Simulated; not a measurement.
# How long does HSE06 take for Li31AlF32?

The system is a supercell of composition Li31AlF32 with a charge of +1 per cell. A run at the HSE06 level (64 atoms, 1×1×1 shifted k mesh) took 3.1 min, on 7 threads of an Arm Neoverse V2. Every run below took under five minutes.

Cell: 64 atoms, edges of 8.015 Å, angles of 90°, 8.05 Å³ per atom. Single point with forces, populations and analysis of states, run with an electronic-structure code. Settings: plane waves to 420 eV with PAW; a 1×1×1 shifted k mesh; spin-polarised; symmetry off. HSE06 took 3.1 min on 7 threads of an Arm Neoverse V2. Result: gap 2.34 eV, largest force 0.317 eV/Å, net moment 1.00 μB.

Starting cell: 64 atoms, edges of 8.015 Å, angles of 90°, 8.05 Å³ per atom. Its atoms' positions may differ from those above. Relaxation of the atoms, run with an electronic-structure code. Further output: populations. Settings: plane waves to 420 eV with PAW; a 1×1×1 shifted k mesh; spin-polarised; symmetry off. PBEsol took 84 s on 7 threads of an Arm Neoverse V2. Result: gap 0.98 eV, net moment 1.00 μB.

The HSE06 run was launched with `dft run in.yaml --threads 7 --pin off --max-ram 13300MiB --runs-dir r --events-out ev --progress --plain`.

Each time is the wall time of a single run on a shared host, where other jobs can slow it. The program was a development build of December 2026, and later builds may differ in speed. With spin, its times can include a search for a lower state. Gaps lie between the cell's highest filled and lowest empty level on the k mesh. The 1×1×1 mesh is coarse, and a denser one would cost more. Results belong to these settings; their convergence is not shown here.
